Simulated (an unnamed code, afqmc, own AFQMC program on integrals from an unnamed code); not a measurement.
# What PBE cost for ZrICl2

ZrICl2 has 4 atoms, and is taken here as neutral and with spin multiplicity 4, which need not be its ground state.

Neighbour distances: Zr–I 2.97 Å, I–Cl 3.01 Å, Zr–Cl 2.36 to 2.49 Å. Single points, computed with the unnamed code. Settings: unrestricted; core potential.

| Method | Basis | Energy (hartree) | Correlation energy (hartree) | Wall time | Hardware | Notes |
| --- | --- | --- | --- | --- | --- | --- |
| PBE | def2-TZVP (164 functions) | −1264.89650 | – | 22 s | 2 threads, AMD EPYC 7R13 (Zen 3) |  |
| r²SCAN | def2-TZVP (164 functions) | −1265.35724 | – | 50 s | 2 threads, AMD EPYC 7R13 (Zen 3) |  |
| B3LYP | def2-TZVP (164 functions) | −1265.41221 | – | 25 s | 2 threads, AMD EPYC 7R13 (Zen 3) |  |
| PBE0 | def2-TZVP (164 functions) | −1264.97223 | – | 30 s | 2 threads, AMD EPYC 7R13 (Zen 3) |  |
| ωB97M-V | def2-TZVP (164 functions) | −1265.12485 | – | 83 s | 2 threads, AMD EPYC 7R13 (Zen 3) |  |
| B2PLYP | def2-TZVP (164 functions) | −1264.57524 | – | 25 s | 2 threads, AMD EPYC 7R13 (Zen 3) | 23 frozen orbitals |
| CCSD(T) | def2-TZVPP (190 functions) | −1263.00534 | −0.65068 | 25 s | 1 × NVIDIA H100 + 2 threads, AMD EPYC 7R13 (Zen 3) | 23 frozen orbitals |
| CCSD(T) | def2-QZVPP (303 functions) | −1263.09894 | −0.71530 | 72 s | 1 × NVIDIA H100 + 2 threads, AMD EPYC 7R13 (Zen 3) | 23 frozen orbitals |

No ratio to PBE/def2-TZVP is drawn for the higher levels, because of different hardware or settings or searches for a lower state.

The geometry is the same as above. Single point, run with afqmc (an in-house AFQMC program). Settings: def2-TZVP (164 functions); unrestricted; 25 correlated electrons; integrals made beforehand; AFQMC/CISD (phaseless, with the CISD trial state; statistical error 0.64 millihartree) on one NVIDIA H100 GPU and 4 threads of an AMD EPYC 7R13 (Zen 3). Result: energy −1262.98817 hartree.

The AFQMC/CISD/def2-TZVP run was launched with `afqmc ham --method phaseless --trial cisd --walkers 400 --populations 10 --least-time 60 --time-step 0.005 --steps-per-block 50 --equilibration-blocks 40 --max-blocks 4000 --target-error 0.0003 --factor-cut 1e-05 --start spin_pure --seed 712 --release-times 0.24,0.48,0.8,1.2 --release-step 0.04 --release-every 5 --taylor-order 6`.

Times are wall-clock times, each measured once on a shared host, where other jobs can slow it. Other jobs may have used the GPU too. The times of the unnamed code are those of a development build of December 2026. Unless noted, its times include a search for a lower state from other starts. The results hold for the settings shown, and need not be converged.
